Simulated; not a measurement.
# What PBE and CCSD(T) cost for CH2LiSi

CH2LiSi has 5 atoms, and is taken here as neutral and with spin multiplicity 2. A run at the CCSD(T)/def2-TZVPP level (120 basis functions) finished in 27 s, on 2 threads of an Arm Neoverse V1. Every run below took under a minute.

Neighbour distances: Si–C 1.67 Å, Li–Si 2.71 Å, Li–C 1.95 Å, H–H 0.75 Å. No bond of normal length joins CLiSi and H2, which come within 2.08 Å. Single points, run with an electronic-structure code. Settings: def2-TZVPP (120 functions); unrestricted. Each one ran with 2 threads of an Arm Neoverse V1.

| Method | Energy (hartree) | Correlation energy (hartree) | Wall time | Notes |
| --- | --- | --- | --- | --- |
| PBE-D4 | −335.95259 | – | 3.5 s |  |
| r²SCAN-D4 | −336.11743 | – | 11 s |  |
| B3LYP-D4 | −336.21021 | – | 5.0 s |  |
| PBE0-D4 | −335.97778 | – | 6.0 s |  |
| ωB97M-V | −336.12072 | – | 27 s |  |
| CCSD(T) | −335.62536 | −0.35048 | 27 s | 6 frozen orbitals |

No ratio to PBE-D4 is drawn for the higher levels, because of different settings or searches for a lower state. ⟨S²⟩ of the unrestricted determinant reaches 1.38, against 0.75 for a pure spin state. The T1 diagnostic reaches 0.076, so coupled cluster is less dependable here than usual.

The CCSD(T) run was launched with `dft run in.yaml --threads 2 --pin off --events-out ev --progress --plain --max-ram 4352MiB`.

Each time is the wall time of a single run on a host shared with other jobs, which makes it rough. The program was a development build of December 2026, and later builds may differ in speed. Unless noted, its times include a search for a lower state from other starts. The results hold for the settings shown, and need not be converged.
